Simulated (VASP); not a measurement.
# Timings for RaAg: PBE, HSE06 and more

The system is a crystal of composition RaAg. A run at the HSE06 level (2 atoms, 6×6×6 k mesh) finished in 59 min in VASP, with 1 MPI rank on an AMD EPYC (Zen 5).

Cell: 2 atoms, space group Pm-3m, edges of 4.245 Å, angles of 90°, 38.24 Å³ per atom. Single points, run with VASP 6.6.1. Settings: no spin polarisation.

| Method | Basis | k mesh | Gap (eV) | Pressure (GPa) | Wall time | Hardware |
| --- | --- | --- | --- | --- | --- | --- |
| PBE | PAW (Ag, Ra_sv), 500 eV | 6×6×6 | none | −0.3 | 19 s | 1 MPI rank, AMD EPYC (Zen 4) |
| r²SCAN | PAW (Ag, Ra_sv), 550 eV | 8×8×8 | none | −0.5 | 1.7 min | 1 MPI rank, AMD EPYC (Zen 5) |
| HSE06 | PAW (Ag, Ra_sv), 400 eV | 6×6×6 | none | −0.2 | 59 min | 1 MPI rank, AMD EPYC (Zen 5) |

No ratio to PBE is drawn for r²SCAN or HSE06, since the runs differ in hardware and settings. The times of r²SCAN and HSE06 include a first step with PBE, which took 19 s and 12 s.

Each step of the HSE06 run was launched with `mpirun -np 1 vasp_std > vasp.out`.

Times are wall-clock times, each measured once on a host shared with other jobs, which makes it rough. The results hold for the settings shown, and need not be converged.
